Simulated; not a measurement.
# Timings for SiN2H: PBE, CCSDT(Q) and more

SiN2H has 4 atoms, and is taken here with a charge of +1 and with spin multiplicity 1. A run at the CCSDT(Q)/cc-pVDZ level (51 basis functions) needed 3.7 min, on 1 thread of an Arm Neoverse V2.

Neighbour distances: Si–N 1.60 Å, N–N 1.25 Å, N–H 1.03 Å. Single points, computed with an electronic-structure code.

| Method | Basis | Energy (hartree) | Correlation energy (hartree) | Wall time | Hardware | Notes |
| --- | --- | --- | --- | --- | --- | --- |
| PBE | cc-pVDZ (51 functions) | −398.94363 | – | 2.5 s | 1 thread, Arm Neoverse V2 | unrestricted |
| B97M-V | cc-pVDZ (51 functions) | −399.11736 | – | 21 s | 1 thread, Arm Neoverse V2 | unrestricted |
| r²SCAN | cc-pVDZ (51 functions) | −399.11791 | – | 6.5 s | 1 thread, Arm Neoverse V2 | unrestricted; also forces |
| HF | cc-pVDZ (51 functions) | −398.05225 | – | 2.2 s | 1 thread, Arm Neoverse V2 | unrestricted |
| B3LYP | cc-pVDZ (51 functions) | −399.22688 | – | 3.2 s | 1 thread, Arm Neoverse V2 | unrestricted |
| HSE06 | cc-pVDZ (51 functions) | −398.94769 | – | 3.6 s | 1 thread, Arm Neoverse V2 | unrestricted |
| ωB97M-V | cc-pVDZ (51 functions) | −399.16759 | – | 9.0 s | 1 thread, Arm Neoverse V2 | unrestricted; also forces |
| B2PLYP | cc-pVDZ (51 functions) | −398.98606 | – | 6.0 s | 1 thread, Arm Neoverse V2 | 7 frozen orbitals; unrestricted |
| RPA@PBE | cc-pVDZ (51 functions) | −398.63174 | −0.61196 | 4.8 s | 1 thread, Arm Neoverse V2 | 7 frozen orbitals; unrestricted |
| CCSD(T) | cc-pVDZ (51 functions) | −398.47383 | −0.42458 | 1.9 s | 1 thread, Arm Neoverse V2 | 7 frozen orbitals; also forces |
| CCSD(T) | def2-TZVPP (118 functions) | −398.60377 | −0.50680 | 6.5 s | 1 thread, AMD EPYC 7R13 (Zen 3) | 7 frozen orbitals |
| CCSDT(Q) | cc-pVDZ (51 functions) | −398.47677 | −0.42452 | 3.7 min | 1 thread, Arm Neoverse V2 | 7 frozen orbitals; unrestricted |

No ratio to PBE/cc-pVDZ is drawn for the higher levels, because of different hardware or settings or searches for a lower state. ⟨S²⟩ of the unrestricted determinant reaches 0.44, against 0.00 for a pure spin state. The T1 diagnostic reaches 0.092, so coupled cluster is less dependable here than usual.

The CCSDT(Q)/cc-pVDZ run was launched with `dft run in.yaml --threads 1 --pin off --events-out ev --progress --plain --max-ram 2393MiB`.

Each time is the wall time of a single run on a host shared with other jobs, which makes it rough. The program was a development build of December 2026, and later builds may differ in speed. Unless noted, its times include a search for a lower state from other starts. Results belong to these settings; their convergence is not shown here.
